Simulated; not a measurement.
# How long does r²SCAN take for ZnGa2Se4?

The system is a crystal of composition ZnGa2Se4. A relaxation of cell and atoms at the r²SCAN+rVV10 level (7 atoms, 4×6×4 k mesh) needed 89 s, on 4 threads of an AMD EPYC (Zen 3). Every run below took under five minutes.

Starting cell: 7 atoms, space group P2/m, edges of 6.387, 3.671 and 6.542 Å, angles of 90°, 108.8° and 90°, 20.75 Å³ per atom. Relaxation of cell and atoms, computed with an electronic-structure code. Settings: plane waves to 500 eV with PAW; a 4×6×4 k mesh; no spin polarisation. r²SCAN+rVV10 took 89 s on 4 threads of an AMD EPYC (Zen 3). Result: relaxed volume 20.87 Å³/atom, no gap.

Starting cell: 7 atoms, space group P2/m, edges of 6.679, 3.905 and 6.829 Å, angles of 90°, 108° and 90°, 24.20 Å³ per atom. Relaxation of cell and atoms, run with an electronic-structure code. Settings: plane waves to 420 eV with PAW; a 4×6×4 k mesh; no spin polarisation. PBEsol took 2.0 min on 4 threads of an AMD EPYC (Zen 3). Result: relaxed volume 20.75 Å³/atom, no gap.

The r²SCAN+rVV10 run was launched with `dft run input.yaml --threads 4 --pin off --max-ram 4608MiB --backend cpu --events-out ev --progress --plain --runs-dir out`.

Times are wall-clock times, each measured once on a shared host, where other jobs can slow it. The program was a development build of December 2026, and later builds may differ in speed. The results hold for the settings shown, and need not be converged.
